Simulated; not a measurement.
# What PBE and HSE06 cost for ThCo5

The system is a crystal of composition ThCo5. A run at the HSE06 level (6 atoms, 3×3×3 k mesh) needed 2.8 min, on 4 threads of an AMD EPYC 7R43 (Zen 3).

Cell: 6 atoms, space group P6/mmm, edges of 4.999, 4.999 and 4.002 Å, angles of 90°, 90° and 120°, 14.43 Å³ per atom. Single points with forces and stress, run with an electronic-structure code. Settings: plane waves to 420 eV with PAW; spin-polarised.

| Method | k mesh | Gap (eV) | Pressure (GPa) | Net moment (μB) | Wall time | Hardware | Notes |
| --- | --- | --- | --- | --- | --- | --- | --- |
| PBE | 6×6×6 | none | −2.7 | 6.23 | 44 s | 2 threads, Arm Neoverse V1 |  |
| PBEsol | 7×7×8 | none | −9.8 | 6.30 | 9.8 s | 4 threads, Intel Xeon Platinum 8488C (Sapphire Rapids) | also populations and fields on a grid |
| HSE06 | 3×3×3 | none | 11.4 | 1.30 | 2.8 min | 4 threads, AMD EPYC 7R43 (Zen 3) | also fields on a grid |

No ratio to PBE is drawn for HSE06, since the runs differ in hardware and settings.

Starting cell: 6 atoms, space group P6/mmm, edges of 4.979, 4.979 and 4.035 Å, angles of 90°, 90° and 120°, 14.43 Å³ per atom. Relaxation at fixed volume, run with an electronic-structure code. Further output: populations. Settings: plane waves to 500 eV with PAW; a 6×6×8 k mesh; spin-polarised; started from an earlier run. r²SCAN+rVV10 took 55 s on 8 threads of an Arm Neoverse V1. Result: no gap, net moment 7.11 μB.

The HSE06 run was launched with `dft run input.yaml --threads 4 --pin off --max-ram 10240MiB --backend cpu --events-out ev --progress --plain --runs-dir out`.

Times are wall-clock times, each measured once on a host shared with other jobs, which makes it rough. The program was a development build of December 2026, and later builds may differ in speed. With spin, its times can include a search for a lower state. The 3×3×3 mesh is coarse, and a denser one would cost more. Results belong to these settings; their convergence is not shown here.
